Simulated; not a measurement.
CH4AlO2 at 11 levels of theory: results, times and hardware

CH4AlO2 has 8 atoms, and is taken here as neutral and with spin multiplicity 2. A run at the CCSD(T)/def2-SVP level (80 basis functions) finished in 14 s, on 1 thread of an Arm Neoverse V1. Every run below took under a minute.

Neighbour distances: Al–O 1.70 Å, Al–C 1.91 Å, O–H 0.96 Å, C–H 1.10 Å. Single points, computed with an electronic-structure code. Settings: def2-SVP (80 functions); unrestricted. Hardware for each run: 1 thread of an Arm Neoverse V1.

Method   Energy (hartree)  Correlation energy (hartree)  Wall time  Notes
BLYP     −433.16911        –                             3.0 s
PBE      −432.86005        –                             3.0 s
r²SCAN   −433.09741        –                             6.3 s
HF       −431.69473        –                             1.0 s
B3LYP    −433.24155        –                             3.6 s
PBE0-D4  −432.89791        –                             3.6 s
ωB97M-V  −433.13295        –                             16 s
B2PLYP   −432.92447        –                             3.9 s      8 frozen orbitals
MP2      −432.24332        −0.54859                      1.0 s      8 frozen orbitals
RPA@PBE  −432.52619        −0.86672                      5.1 s      8 frozen orbitals
CCSD(T)  −432.28545        −0.59072                      14 s       8 frozen orbitals

No ratio to PBE is drawn for the higher levels, because of different settings or searches for a lower state. MP2 gives 93 % of the correlation energy of CCSD(T).

The CCSD(T) run was launched with:
    dft run input.yaml --threads 1 --pin off --max-ram 3480MiB --events-out events.jsonl --progress --plain --runs-dir runs

Times are wall-clock times, each measured once on a shared host, where other jobs can slow it. The program was a development build of December 2026, and later builds may differ in speed. Unless noted, its times include a search for a lower state from other starts. Results belong to these settings; their convergence is not shown here.
